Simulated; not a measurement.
# How long does r²SCAN take for CH4Cl2SiTe?

CH4Cl2SiTe (SMILES Cl[SiH](Cl)C[TeH]) has 9 atoms, and is taken here as neutral and with spin multiplicity 1. A run at the r²SCAN-D4/def2-SVP level (114 basis functions) finished in 3.0 s, on 2 threads of an Intel Xeon Platinum 8259CL (Cascade Lake). Every run below took under ten seconds.

Neighbour distances include: C–Te 2.17 Å, Si–Cl 2.01 to 2.02 Å, Si–C 1.89 Å, Te–H 1.64 Å. Single points, computed with an electronic-structure code. Each one ran with 2 threads of an Intel Xeon Platinum 8259CL (Cascade Lake).
- r²SCAN-D4 (def2-SVP, 114 functions; no search from other starts; core potential): 3.0 s; energy −1518.10852 hartree
- HF (STO-3G, 63 functions): 1.0 s; energy −7781.74724 hartree

No cost ratio is given, since the runs differ in settings.

The r²SCAN-D4/def2-SVP run was launched with `dft run input.yaml --threads 2 --pin off --max-ram 4350MiB --events-out events.jsonl --progress --plain --runs-dir runs`.

Times are wall-clock times, each measured once on a host shared with other jobs, which makes it rough. The times of the program are those of a development build of December 2026. Unless noted, its times include a search for a lower state from other starts. The results hold for the settings shown, and need not be converged.
